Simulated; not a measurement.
# What HF and r²SCAN cost for Si3H3F

Si3H3F (SMILES F[Si][SiH]=[SiH2]) has 7 atoms, and is taken here as neutral and with spin multiplicity 1. A run at the r²SCAN-D4/def2-SVP level (83 basis functions) needed 1.4 s, on 2 threads of an Intel Xeon Platinum 8259CL (Cascade Lake).

Neighbour distances: Si–Si 2.22 to 2.23 Å, Si–F 1.67 Å, Si–H 1.47 to 1.51 Å. Single points, computed with an electronic-structure code. Each run used 2 threads of an Intel Xeon Platinum 8259CL (Cascade Lake).
- r²SCAN-D4 (def2-SVP, 83 functions; no search from other starts): 1.4 s; energy −969.58953 hartree, HOMO–LUMO gap 1.74 eV
- HF (STO-3G, 35 functions): 0.24 s; energy −956.42965 hartree

No cost ratio is given, since the runs differ in settings.

The r²SCAN-D4/def2-SVP run was launched with `dft run input.yaml --threads 2 --pin off --max-ram 4350MiB --events-out events.jsonl --progress --plain --runs-dir runs`.

Times are wall-clock times, each measured once on a shared host, where other jobs can slow it. The times of the program are those of a development build of December 2026. Unless noted, its times include a search for a lower state from other starts. The results hold for the settings shown, and need not be converged.
